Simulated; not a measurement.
The cost of calculations on C2H6SSi

C2H6SSi (SMILES [SiH3]C=CS) has 10 atoms, and is taken here as neutral and with spin multiplicity 1. A run at the CCSD(T)/def2-TZVPP level (230 basis functions) took 1.9 min, on 2 threads of an Arm Neoverse V1.

Neighbour distances include: C–S 1.74 Å, Si–C 1.86 Å, C–C 1.34 Å, S–H 1.34 Å. Single points, computed with an electronic-structure code. Each run used 2 threads of an Arm Neoverse V1.

Method      Basis                       Energy (hartree)  Correlation energy (hartree)  HOMO–LUMO gap (eV)  Dipole (D)  Wall time  Notes
LDA         def2-TZVPP (230 functions)  −764.23354        –                             4.02                –           1.8 s
revPBE-D4   def2-TZVPP (230 functions)  −767.39674        –                             4.11                –           3.1 s
B97M-V      def2-TZVPP (230 functions)  −767.35469        –                             4.53                –           15 s
r²SCAN-D4   def2-TZVPP (230 functions)  −767.42449        –                             4.45                0.54        8.0 s      also forces
HSE06-D4    def2-TZVPP (230 functions)  −767.15200        –                             5.27                –           4.7 s
PBE0-D4     def2-TZVPP (230 functions)  −767.17147        –                             6.04                –           4.6 s
r²SCAN0-D4  def2-TZVPP (230 functions)  −767.40763        –                             6.27                –           8.0 s
PBE-QIDH    def2-TZVPP (230 functions)  −766.98022        –                             –                   –           8.5 s      12 frozen orbitals
MP2         def2-QZVPP (434 functions)  −766.41546        −0.67690                      –                   –           32 s       12 frozen orbitals
RPA@PBE     def2-TZVPP (230 functions)  −766.76680        −1.10504                      –                   –           7.0 s      12 frozen orbitals
CCSD(T)     def2-TZVPP (230 functions)  −766.42972        −0.71505                      –                   –           1.9 min    12 frozen orbitals

On like hardware and at like settings, PBE-QIDH/def2-TZVPP took about 4.7 times as long as LDA/def2-TZVPP, RPA@PBE/def2-TZVPP about 3.9 times and CCSD(T)/def2-TZVPP about 63 times. No ratio to LDA/def2-TZVPP is drawn for r²SCAN-D4/def2-TZVPP or MP2/def2-QZVPP, since the runs differ in settings.

The CCSD(T)/def2-TZVPP run was launched with:
    dft run in.yaml --threads 2 --pin off --events-out ev --progress --plain --max-ram 4352MiB

Times are wall-clock times, each measured once on a host shared with other jobs, which makes it rough. The times of the program are those of a development build of December 2026. Unless noted, its times include a search for a lower state from other starts. The results hold for the settings shown, and need not be converged.
